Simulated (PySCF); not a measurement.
# C11H18N2O5: results and run times by method

C11H18N2O5 (SMILES COCn1c(CC(CO)CO)c(C)c(=O)[nH]c1=O) has 36 atoms, and is taken here as neutral and with spin multiplicity 1. An NMR calculation at the B3LYP/pcSseg-1 level (396 basis functions) finished in 5.4 min in PySCF, on 1 thread of an Intel Xeon at 2.3 GHz.

Neighbour distances include: C–O 1.21 to 1.41 Å, C–N 1.36 to 1.44 Å, C–C 1.36 to 1.54 Å, O–H 0.97 Å. NMR calculations, computed with PySCF 2.14.0 (with in-house routines). Settings: pcSseg-1 (396 functions); density fitting. Each run used 1 thread of an Intel Xeon at 2.3 GHz.

| Method | Mean C shielding (ppm) | Mean H shielding (ppm) | HOMO–LUMO gap (eV) | Wall time |
| --- | --- | --- | --- | --- |
| PBE | 95.3 | 27.91 | 3.74 | 6.4 min |
| B3LYP | 93.7 | 28.15 | 5.33 | 5.4 min |
| PBE0 | 100.0 | 28.05 | 5.72 | 4.6 min |

At the same numerical settings on the same kind of machine, PBE0 took about 0.71 times as long as PBE. A ratio under one can come from fewer iterations or a quieter host.

Times are wall-clock times, each measured once on a host shared with other jobs, which makes it rough. Results belong to these settings; their convergence is not shown here.
